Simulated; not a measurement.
How long does CCSD(T) take for B2SiNH5?

B2SiNH5 (SMILES B=NB[SiH3]) has 9 atoms, and is taken here as neutral and with spin multiplicity 1. A run at the CCSD(T)/def2-TZVPP level (205 basis functions) took 62 s, on 2 threads of an Arm Neoverse V2.

Neighbour distances: B–Si 2.03 Å, B–N 1.25 to 1.39 Å, Si–H 1.49 Å, B–H 1.17 to 1.20 Å. Single points, computed with an electronic-structure code. Settings: def2-TZVPP (205 functions). Each run used 2 threads of an Arm Neoverse V2.

Method     Energy (hartree)  Correlation energy (hartree)  HOMO–LUMO gap (eV)  Wall time  Notes
PBE-D4     −396.70128        –                             –                   2.4 s
r²SCAN-D4  −396.91062        –                             –                   4.5 s
B3LYP-D4   −397.05615        –                             –                   2.7 s
PBE0-D4    −396.74471        –                             5.22                3.1 s
ωB97M-V    −396.93073        –                             –                   10 s
CCSD(T)    −396.30825        −0.57881                      –                   62 s       8 frozen orbitals

On like hardware and at like settings, r²SCAN-D4 took about 1.9 times as long as PBE-D4, ωB97M-V about 4.2 times and CCSD(T) about 26 times.

The CCSD(T) run was launched with:
    dft run in.yaml --threads 2 --pin off --events-out ev --progress --plain --max-ram 4352MiB

Times are wall-clock times, each measured once on a host shared with other jobs, which makes it rough. The program was a development build of December 2026, and later builds may differ in speed. Unless noted, its times include a search for a lower state from other starts. Results belong to these settings; their convergence is not shown here.
